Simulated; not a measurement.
# What PBE and PBE0 cost for C2H3CuO2

C2H3CuO2 has 8 atoms, and is taken here with a charge of +1 and with spin multiplicity 2. A run at the PBE0-D4/def2-TZVP level (187 basis functions) took 9.5 s, on 4 threads of an Arm Neoverse V2, building on an earlier run.

Neighbour distances: Cu–O 1.75 Å, Cu–C 1.76 Å, C–O 1.15 to 1.39 Å, C–H 1.12 Å. Single points, run with an electronic-structure code. Settings: def2-TZVP (187 functions); unrestricted; no search from other starts; started from an earlier run. Each one ran with 4 threads of an Arm Neoverse V2.
- PBE-D4: 6.5 s; energy −1868.29957 hartree
- r²SCAN-D4: 16 s; energy −1868.66077 hartree
- PBE0-D4: 9.5 s; energy −1868.28048 hartree

No ratio to PBE-D4 is drawn for r²SCAN-D4 or PBE0-D4, because of a start from an earlier run.

The PBE0-D4 run was launched with `dft run in.yaml --threads 4 --pin off --events-out ev --progress --plain --max-ram 3916MiB`.

Each time is the wall time of a single run on a shared host, where other jobs can slow it. The program was a development build of December 2026, and later builds may differ in speed. The results hold for the settings shown, and need not be converged.
